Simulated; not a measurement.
# Timings for C2HFZn: r²SCAN, CCSD(T) and more

C2HFZn (SMILES FC#[C][ZnH]) has 5 atoms, and is taken here as neutral and with spin multiplicity 1. A run at the CCSD(T)/def2-TZVP level (147 basis functions) needed 19 s, on 1 thread of an Arm Neoverse V2.

Neighbour distances: Zn–C 1.89 Å, C–F 1.28 Å, C–C 1.21 Å, Zn–H 1.53 Å. Single points, run with an electronic-structure code. Each run used 1 thread of an Arm Neoverse V2.

| Method | Basis | Energy (hartree) | Correlation energy (hartree) | HOMO–LUMO gap (eV) | Dipole (D) | Wall time | Notes |
| --- | --- | --- | --- | --- | --- | --- | --- |
| PBE0 | def2-TZVPD (174 functions) | −1955.58211 | – | 7.03 | 0.52 | 9.3 s | also forces |
| CCSD(T) | def2-TZVP (147 functions) | −1954.70934 | −1.18077 | – | – | 19 s | 8 frozen orbitals |

No ratio is drawn from the two times, since the runs differ in settings.

Another geometry was used too. Neighbour distances: Zn–C 1.92 Å, C–F 1.29 Å, C–C 1.20 Å, Zn–H 1.48 Å. Single point, run with an electronic-structure code. Settings: def2-SVP (78 functions); no search from other starts. r²SCAN-D4 took 2.4 s on 1 thread of an Arm Neoverse V2. Result: energy −1955.44792 hartree.

The CCSD(T)/def2-TZVP run was launched with `dft run input.yaml --threads 1 --pin off --max-ram 2610MiB --events-out events.jsonl --progress --plain --runs-dir runs`.

Each time is the wall time of a single run on a shared host, where other jobs can slow it. The program was a development build of December 2026, and later builds may differ in speed. Unless noted, its times include a search for a lower state from other starts. Results belong to these settings; their convergence is not shown here.
